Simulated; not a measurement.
# What PBE and r²SCAN cost for Gd2CI

The system is a crystal of composition Gd2CI. A relaxation of cell and atoms at the r²SCAN level (8 atoms, 12×12×4 k mesh) finished in 31 min, on 1 thread of an Arm Neoverse V1.

Starting cell: 8 atoms, space group P6_3/mmc, edges of 3.823, 3.823 and 14.893 Å, angles of 90°, 90° and 120°, 23.57 Å³ per atom. Relaxations of cell and atoms, run with an electronic-structure code. Further output: populations. Settings: a 12×12×4 k mesh; spin-polarised. Each run used 1 thread of an Arm Neoverse V1.

| Method | Basis | Relaxed volume (Å³/atom) | Gap (eV) | Net moment (μB) | Wall time |
| --- | --- | --- | --- | --- | --- |
| PBE | PAW, 420 eV | 23.54 | none | 29.11 | 16 min |
| r²SCAN | PAW, 500 eV | 23.62 | none | 29.62 | 31 min |

No ratio is drawn from the two times, since the runs differ in settings.

The r²SCAN run was launched with `dft run input.yaml --threads 1 --pin off --max-ram 2560MiB --backend cpu --events-out ev --progress --plain --runs-dir out`.

Times are wall-clock times, each measured once on a host shared with other jobs, which makes it rough. The program was a development build of December 2026, and later builds may differ in speed. With spin, its times can include a search for a lower state. Some runs may not have reached the lowest state. Results belong to these settings; their convergence is not shown here.
